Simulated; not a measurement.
# Be5S5 at 7 levels of theory: results, times and hardware

Be5S5 has 10 atoms, and is taken here with a charge of −1 and with spin multiplicity 2. A run at the RPA@PBE/def2-SVPD level (195 basis functions) needed 14 s, on 4 threads of an Arm Neoverse V1, building on an earlier run. Every run below took under a minute.

Neighbour distances: Be–S 1.90 to 2.19 Å, Be–Be 2.26 Å. Single points, computed with an electronic-structure code. Settings: unrestricted; no search from other starts; started from an earlier run. Each one ran with 4 threads of an Arm Neoverse V1.

| Method | Basis | Energy (hartree) | Correlation energy (hartree) | Wall time | Notes |
| --- | --- | --- | --- | --- | --- |
| PBE-D4 | def2-TZVPD (340 functions) | −2064.32223 | – | 18 s | also forces |
| revPBE-D4 | def2-TZVPD (340 functions) | −2064.96845 | – | 16 s |  |
| r²SCAN-D4 | def2-TZVPD (340 functions) | −2065.14704 | – | 35 s |  |
| HF | def2-TZVPD (340 functions) | −2061.44296 | – | 20 s |  |
| PBE0-D4 | def2-TZVPD (340 functions) | −2064.51203 | – | 30 s |  |
| MP2 | def2-SVPD (195 functions) | −2061.52896 | −0.83169 | 9.0 s | 25 frozen orbitals |
| RPA@PBE | def2-SVPD (195 functions) | −2061.98897 | −1.35992 | 14 s | 25 frozen orbitals |

No ratio to PBE-D4/def2-TZVPD is drawn for the higher levels, since the runs differ in settings.

The RPA@PBE/def2-SVPD run was launched with `dft run in.yaml --threads 4 --pin off --events-out ev --progress --plain --max-ram 4787MiB`.

Times are wall-clock times, each measured once on a shared host, where other jobs can slow it. The times of the program are those of a development build of December 2026. The results hold for the settings shown, and need not be converged.
